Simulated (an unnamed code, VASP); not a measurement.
# Sn11Ge7 at 2 levels of theory: results, times and hardware

The system is an interface cell of composition Sn11Ge7. A run at the HSE06 level (18 atoms, 4×4×1 k mesh) took 14 s in the unnamed code, on one NVIDIA GB200 GPU and 8 threads of an Arm Neoverse V2.

Cell: 18 atoms, edges of 4.624, 4.624 and 31.605 Å, angles of 90°, 90° and 120°. Single point with forces, populations and analysis of states, run with the unnamed code. Settings: plane waves to 420 eV with PAW; a 4×4×1 k mesh; no spin polarisation. HSE06 took 14 s on one NVIDIA GB200 GPU and 8 threads of an Arm Neoverse V2. Result: gap 0.25 eV, largest force 0.153 eV/Å.

The cell is the same as above. Single point with forces and stress, computed with VASP 6.6.1. Settings: plane waves to 410 eV with PAW (Ge_d, Sn_d); a 6×6×1 k mesh; no spin polarisation. PBEsol result: no gap, largest force 0.029 eV/Å.

The HSE06 run was launched with `dft run in.yaml --threads 8 --pin off --max-ram 118750MiB --runs-dir r --events-out ev --progress --plain --backend cuda --devices 0, --max-vram 170GiB`.

Each time is the wall time of a single run on a host shared with other jobs, which makes it rough. Other jobs may have used the GPU too. The unnamed code was a development build of December 2026, and later builds may differ in speed. Gaps lie between the cell's highest filled and lowest empty level on the k mesh. The results hold for the settings shown, and need not be converged.
